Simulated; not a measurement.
# What PBE and HSE06 cost for TiSi64

The system is a supercell of composition TiSi64. A run at the HSE06 level (65 atoms, 1×1×1 shifted k mesh) took 77 s, on one NVIDIA H100 GPU and 2 threads of an AMD EPYC 7R13 (Zen 3). Every run below took under five minutes.

Cell: 65 atoms, edges of 10.866 Å, angles of 90°, 19.74 Å³ per atom. Single points with forces, populations and analysis of states, run with an electronic-structure code. Settings: a 1×1×1 shifted k mesh; no spin polarisation; symmetry off. Hardware for each run: one NVIDIA H100 GPU and 2 threads of an AMD EPYC 7R13 (Zen 3).

| Method | Basis | Gap (eV) | Largest force (eV/Å) | Wall time |
| --- | --- | --- | --- | --- |
| LDA | PAW, 420 eV | 0.14 | 0.131 | 22 s |
| PBE | PAW, 420 eV | 0.16 | 0.071 | 22 s |
| r²SCAN | PAW, 500 eV | 0.25 | 0.107 | 27 s |
| HSE06 | PAW, 420 eV | 0.59 | 0.174 | 77 s |

No ratio to PBE is drawn for r²SCAN or HSE06, because of different settings or a GPU on a shared host. From PBE to HSE06 the gap goes from 0.16 to 0.59 eV.

The HSE06 run was launched with `dft run in.yaml --threads 2 --pin off --max-ram 30400MiB --runs-dir r --events-out ev --progress --plain --backend cuda --devices 0, --max-vram 18GiB`.

Times are wall-clock times, each measured once on a host shared with other jobs, which makes it rough. Other jobs may have used the GPU too. The times of the program are those of a development build of December 2026. Gaps lie between the cell's highest filled and lowest empty level on the k mesh. The results hold for the settings shown, and need not be converged.
